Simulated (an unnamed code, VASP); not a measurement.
# The cost of calculations on AgBiSO

The system is a crystal of composition AgBiSO. A run at the HSE06 level (8 atoms, 4×4×2 k mesh) needed 4.2 min in the unnamed code, on 4 threads of an Intel Xeon at 2.5 GHz (Skylake/Cascade Lake).

Cell: 8 atoms, space group P4/nmm, edges of 3.926, 3.926 and 9.115 Å, angles of 90°, 17.56 Å³ per atom. Single points with forces, stress and bands on a path, computed with the unnamed code. Settings: no spin polarisation. Each run used 4 threads of an Intel Xeon at 2.5 GHz (Skylake/Cascade Lake).

| Method | Basis | k mesh | Gap (eV) | Pressure (GPa) | Largest force (eV/Å) | Wall time | Notes |
| --- | --- | --- | --- | --- | --- | --- | --- |
| PBE | PAW, 420 eV | 6×6×4 | 0.61 | 4.1 | 0.410 | 19 s |  |
| r²SCAN | PAW, 500 eV | 6×6×4 | 0.96 | 1.5 | 0.011 | 30 s | also fields on a grid |
| HSE06 | PAW, 420 eV | 4×4×2 | 1.71 | 0.7 | 0.139 | 4.2 min | also fields on a grid |
| PBE0 | PAW, 420 eV | 4×4×2 | 2.39 | 0.7 | 0.146 | 2.9 min |  |

No ratio to PBE is drawn for r²SCAN, HSE06 or PBE0, since the runs differ in settings.

Starting cell: 8 atoms, space group P4/nmm, edges of 3.913, 3.913 and 9.228 Å, angles of 90°, 17.66 Å³ per atom. Relaxations of cell and atoms, computed with VASP 6.6.1. Settings: a 6×6×2 k mesh; no spin polarisation.

| Method | Basis | Relaxed volume (Å³/atom) | Gap (eV) |
| --- | --- | --- | --- |
| PBE-D3(BJ) | PAW (Ag, Bi_d, O, S), 600 eV | 17.48 | 0.66 |
| r²SCAN | PAW (Ag, Bi_d, O, S), 660 eV | 17.88 | 0.92 |

The HSE06 run was launched with `dft run input.yaml --threads 4 --pin off --max-ram 9216MiB --backend cpu --events-out ev --progress --plain --runs-dir out`.

Times are wall-clock times, each measured once on a shared host, where other jobs can slow it. The unnamed code was a development build of December 2026, and later builds may differ in speed. Gaps are read on the k mesh, which can miss the band edges. The results hold for the settings shown, and need not be converged.
